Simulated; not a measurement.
# C2H9GeN: results and run times by method

C2H9GeN (SMILES C[CH](N)[GeH3]) has 13 atoms, and is taken here as neutral and with spin multiplicity 1. A run at the CCSD(T)/def2-TZVPP level (267 basis functions) finished in 3.8 min, on 4 threads of an Arm Neoverse V2. Every run below took under five minutes.

Neighbour distances include: Ge–C 1.99 Å, C–N 1.46 Å, C–C 1.52 Å, Ge–H 1.54 Å. Single points, run with an electronic-structure code. Each run used 4 threads of an Arm Neoverse V2.

| Method | Basis | Energy (hartree) | Correlation energy (hartree) | HOMO–LUMO gap (eV) | Dipole (D) | Wall time | Notes |
| --- | --- | --- | --- | --- | --- | --- | --- |
| LDA | def2-TZVPP (267 functions) | −2209.02175 | – | 4.89 | – | 1.2 s |  |
| revPBE-D4 | def2-TZVPP (267 functions) | −2213.24318 | – | 5.05 | – | 2.0 s |  |
| B97M-V | def2-TZVPP (267 functions) | −2213.02637 | – | 5.51 | – | 9.5 s |  |
| r²SCAN-D4 | def2-TZVPP (267 functions) | −2213.32882 | – | 5.75 | 0.19 | 4.7 s | also forces |
| HSE06-D4 | def2-TZVPP (267 functions) | −2212.99074 | – | 6.30 | – | 3.4 s |  |
| PBE0-D4 | def2-TZVPP (267 functions) | −2212.99930 | – | 7.07 | – | 3.1 s |  |
| ωB97X-V | def2-TZVPP (267 functions) | −2213.19086 | – | 11.28 | – | 8.0 s |  |
| PBE-QIDH | def2-TZVPP (267 functions) | −2212.64865 | – | – | – | 6.0 s | 12 frozen orbitals |
| MP2 | def2-QZVPP (530 functions) | −2212.01505 | −1.14253 | – | – | 35 s | 12 frozen orbitals |
| RPA@PBE | def2-TZVPP (267 functions) | −2212.15506 | −1.39004 | – | – | 5.5 s | 12 frozen orbitals |
| CCSD(T) | def2-TZVPP (267 functions) | −2211.73936 | −0.91562 | – | – | 3.8 min | 12 frozen orbitals |

At the same numerical settings on the same kind of machine, PBE-QIDH/def2-TZVPP took about 5.0 times as long as LDA/def2-TZVPP, RPA@PBE/def2-TZVPP about 4.6 times and CCSD(T)/def2-TZVPP about 190 times. No ratio to LDA/def2-TZVPP is drawn for r²SCAN-D4/def2-TZVPP or MP2/def2-QZVPP, since the runs differ in settings.

The CCSD(T)/def2-TZVPP run was launched with `dft run in.yaml --threads 4 --pin off --events-out ev --progress --plain --max-ram 10444MiB`.

Each time is the wall time of a single run on a host shared with other jobs, which makes it rough. The times of the program are those of a development build of December 2026. Unless noted, its times include a search for a lower state from other starts. The results hold for the settings shown, and need not be converged.
